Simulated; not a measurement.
# What PBE and r²SCAN cost for CaCu2Si2

The system is a crystal of composition CaCu2Si2. A relaxation of cell and atoms at the r²SCAN level (5 atoms, 12×12×12 k mesh) took 7.8 min, on 1 thread of an Intel Xeon at 2.5 GHz (Skylake/Cascade Lake).

Starting cell: 5 atoms, space group I4/mmm, edges of 5.759 Å, angles of 138.9°, 138.9° and 59.5°, 16.32 Å³ per atom. Relaxations of cell and atoms, run with an electronic-structure code. Settings: no spin polarisation.

| Method | Basis | k mesh | Relaxed volume (Å³/atom) | Gap (eV) | Wall time | Hardware |
| --- | --- | --- | --- | --- | --- | --- |
| PBE | PAW, 420 eV | 6×6×6 | 16.37 | none | 9.8 s | 1 thread, Intel Xeon 6975P-C (Granite Rapids) |
| PBEsol | PAW, 420 eV | 8×8×8 | 15.74 | none | 64 s | 1 thread, Arm Neoverse V1 |
| r²SCAN | PAW, 500 eV | 12×12×12 | 16.04 | none | 7.8 min | 1 thread, Intel Xeon at 2.5 GHz (Skylake/Cascade Lake) |

No ratio to PBE is drawn for r²SCAN, since the runs differ in hardware and settings.

The r²SCAN run was launched with `dft run input.yaml --threads 1 --pin off --max-ram 2560MiB --backend cpu --events-out ev --progress --plain --runs-dir out`.

Each time is the wall time of a single run on a host shared with other jobs, which makes it rough. The times of the program are those of a development build of December 2026. The results hold for the settings shown, and need not be converged.
